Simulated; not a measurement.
# Timings for BSiH3ClF: HF and r²SCAN

BSiH3ClF (SMILES [BH3-][Si+](F)Cl) has 7 atoms, and is taken here as neutral and with spin multiplicity 1. A run at the r²SCAN-D4/def2-SVP level (79 basis functions) finished in 4.8 s, on 1 thread of an AMD EPYC (Zen 3).

Neighbour distances: Si–Cl 2.01 Å, Si–F 1.62 Å, B–Si 1.92 Å, B–H 1.19 to 1.20 Å. Single points, run with an electronic-structure code. Each one ran with 1 thread of an AMD EPYC (Zen 3).

| Method | Basis | Energy (hartree) | Wall time | Notes |
| --- | --- | --- | --- | --- |
| r²SCAN-D4 | def2-SVP (79 functions) | −875.79291 | 4.8 s | no search from other starts |
| HF | STO-3G (31 functions) | −864.36015 | 0.65 s |  |

No cost ratio is given, since the runs differ in settings.

The r²SCAN-D4/def2-SVP run was launched with `dft run input.yaml --threads 1 --pin off --max-ram 2610MiB --events-out events.jsonl --progress --plain --runs-dir runs`.

Each time is the wall time of a single run on a host shared with other jobs, which makes it rough. The times of the program are those of a development build of December 2026. Unless noted, its times include a search for a lower state from other starts. The results hold for the settings shown, and need not be converged.
